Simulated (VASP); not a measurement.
# What PBE and r²SCAN cost for CeAgS2

The system is a crystal of composition CeAgS2. A run at the r²SCAN+U level (4 atoms, 5×5×5 k mesh) finished in 47 min in VASP, with 1 MPI rank on an Intel Xeon.

Cell: 4 atoms, space group R-3m, edges of 7.843 Å, angles of 30.4°, 27.43 Å³ per atom. Single points with forces, stress and populations, run with VASP 6.6.1. Settings: a 5×5×5 k mesh; spin-polarised.
- PBE+U (plane waves to 500 eV with PAW (Ag, Ce, S); U = 6 eV on Ce): 17 min with 1 MPI rank on an Intel Xeon (Emerald Rapids); gap 1.34 eV, pressure 0.7 GPa, largest force 1.350 eV/Å, net moment 1.00 μB
- r²SCAN+U (plane waves to 800 eV with PAW (Ag, Ce, S); U = 3 eV on Ce; also fields on a grid): 47 min with 1 MPI rank on an Intel Xeon; gap 1.42 eV, pressure −0.3 GPa, largest force 1.374 eV/Å, net moment 1.00 μB

No ratio is drawn from the two times, since the runs differ in hardware and settings. The forces show that the atoms are well away from equilibrium. The time of r²SCAN+U includes a first step with PBE, which took 16 min.

Each step of the r²SCAN+U run was launched with `mpirun -np 1 vasp_std > vasp.out`.

Times are wall-clock times, each measured once on a host shared with other jobs, which makes it rough. Gaps are read on the k mesh, which can miss the band edges. Some runs may not have reached the lowest state. The results hold for the settings shown, and need not be converged.
